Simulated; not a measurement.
# Timings for CH4AlSi: PBE, CCSD(T) and more

CH4AlSi has 7 atoms, and is taken here as neutral and with spin multiplicity 2. A run at the CCSD(T)/def2-TZVPP level (171 basis functions) finished in 71 s, on 2 threads of an Arm Neoverse V1. Every run below took under five minutes.

Neighbour distances include: Al–Si 2.34 Å, Si–C 1.90 Å, Al–C 1.99 Å, Si–H 1.51 Å. Single points, run with an electronic-structure code. Settings: def2-TZVPP (171 functions); unrestricted. Hardware for each run: 2 threads of an Arm Neoverse V1.
- PBE-D4: 3.9 s; energy −572.03460 hartree
- r²SCAN-D4: 8.0 s; energy −572.29352 hartree
- B3LYP-D4: 4.7 s; energy −572.42399 hartree
- PBE0-D4: 4.8 s; energy −572.08826 hartree
- ωB97M-V: 17 s; energy −572.30048 hartree
- CCSD(T) (11 frozen orbitals): 71 s; energy −571.38903 hartree, correlation energy −0.40637 hartree

No ratio to PBE-D4 is drawn for the higher levels, because of different settings or searches for a lower state.

The CCSD(T) run was launched with `dft run in.yaml --threads 2 --pin off --events-out ev --progress --plain --max-ram 4352MiB`.

Each time is the wall time of a single run on a host shared with other jobs, which makes it rough. The program was a development build of December 2026, and later builds may differ in speed. Unless noted, its times include a search for a lower state from other starts. The results hold for the settings shown, and need not be converged.
